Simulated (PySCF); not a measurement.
# What PBE and PBE0 cost for C4H9O

C4H9O (SMILES C[CH-]OCC) has 14 atoms, and is taken here with a charge of −1 and with spin multiplicity 1. A run at the PBE0-D3(BJ)/ma-def2-TZVP level (229 basis functions) took 18 s in PySCF, on 1 thread of an Arm Neoverse N1. Every run below took under five minutes.

Neighbour distances: C–O 1.38 to 1.46 Å, C–C 1.52 Å, C–H 1.10 to 1.13 Å. Single points, computed with PySCF 2.14.0 (with in-house routines). Settings: ma-def2-TZVP (229 functions); density fitting. Hardware for each run: 1 thread of an Arm Neoverse N1.

| Method | Energy (hartree) | HOMO–LUMO gap (eV) | Wall time |
| --- | --- | --- | --- |
| LDA | −231.05599 | 1.04 | 33 s |
| PBE-D3(BJ) | −232.78794 | 0.92 | 43 s |
| TPSS-D3(BJ) | −233.13112 | 0.98 | 65 s |
| HF | −231.54497 | 5.62 | 6.0 s |
| CAM-B3LYP-D3(BJ) | −232.96756 | 3.77 | 24 s |
| PBE0-D3(BJ) | −232.80538 | 2.14 | 18 s |
| ωB97X-D3(BJ) | −233.18189 | 5.32 | 25 s |

With matching settings and hardware, PBE0-D3(BJ) took about 0.43 times as long as PBE-D3(BJ). A ratio under one can come from fewer iterations or a quieter host. No ratio to PBE-D3(BJ) is drawn for TPSS-D3(BJ), since the runs differ in settings. The highest filled level lies above zero in at least one run, where the extra charge is then held only by the finite basis.

Each time is the wall time of a single run on a host shared with other jobs, which makes it rough. The results hold for the settings shown, and need not be converged.
